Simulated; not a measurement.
# What PBE and CCSD(T) cost for SiHTeO

SiHTeO has 4 atoms, and is taken here with a charge of +1 and with spin multiplicity 1. A run at the CCSD(T)/def2-TZVPP level (137 basis functions) took 32 s, on 2 threads of an Intel Xeon at 2.5 GHz.

Neighbour distances: Si–Te 2.32 Å, Te–O 2.20 Å, Si–O 1.59 Å, Si–H 1.48 Å. Single points, run with an electronic-structure code. Settings: def2-TZVPP (137 functions); core potential. Hardware for each run: 2 threads of an Intel Xeon at 2.5 GHz.
- PBE-D4: 3.0 s; energy −632.84785 hartree
- r²SCAN-D4: 4.7 s; energy −633.10980 hartree
- B3LYP-D4: 4.1 s; energy −633.17879 hartree
- PBE0-D4: 3.8 s; energy −632.87560 hartree, HOMO–LUMO gap 3.20 eV
- ωB97M-V: 11 s; energy −632.99848 hartree
- CCSD(T) (10 frozen orbitals): 32 s; energy −631.91173 hartree, correlation energy −0.79944 hartree

At the same numerical settings on the same kind of machine, r²SCAN-D4 took about 1.5 times as long as PBE-D4, ωB97M-V about 3.4 times and CCSD(T) about 10 times.

The CCSD(T) run was launched with `dft run in.yaml --threads 2 --pin off --events-out ev --progress --plain --max-ram 4352MiB`.

Times are wall-clock times, each measured once on a shared host, where other jobs can slow it. The times of the program are those of a development build of December 2026. Unless noted, its times include a search for a lower state from other starts. Results belong to these settings; their convergence is not shown here.
